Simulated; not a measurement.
# What PBE and PBE0 cost for C4H12HfO4

C4H12HfO4 has 21 atoms, and is taken here as neutral and with spin multiplicity 3, which need not be its ground state. A run at the PBE0-D4/def2-TZVP level (360 basis functions) finished in 4.6 min, on 4 threads of an Arm Neoverse N1.

Neighbour distances: Hf–O 1.95 Å, C–O 1.39 Å, C–H 1.11 to 1.12 Å. Single points, computed with an electronic-structure code. Settings: def2-TZVP (360 functions); unrestricted; no search from other starts; core potential. Each one ran with 4 threads of an Arm Neoverse N1.

| Method | Energy (hartree) | Wall time | Notes |
| --- | --- | --- | --- |
| PBE-D4 | −508.26469 | 54 s | started from an earlier run |
| r²SCAN-D4 | −508.53536 | 2.0 min | started from an earlier run |
| PBE0-D4 | −508.21239 | 4.6 min |  |

No ratio to PBE-D4 is drawn for r²SCAN-D4 or PBE0-D4, because of different settings or a start from an earlier run.

The PBE0-D4 run was launched with `dft run in.yaml --threads 4 --pin off --events-out ev --progress --plain --max-ram 4787MiB`.

Times are wall-clock times, each measured once on a shared host, where other jobs can slow it. The times of the program are those of a development build of December 2026. Results belong to these settings; their convergence is not shown here.
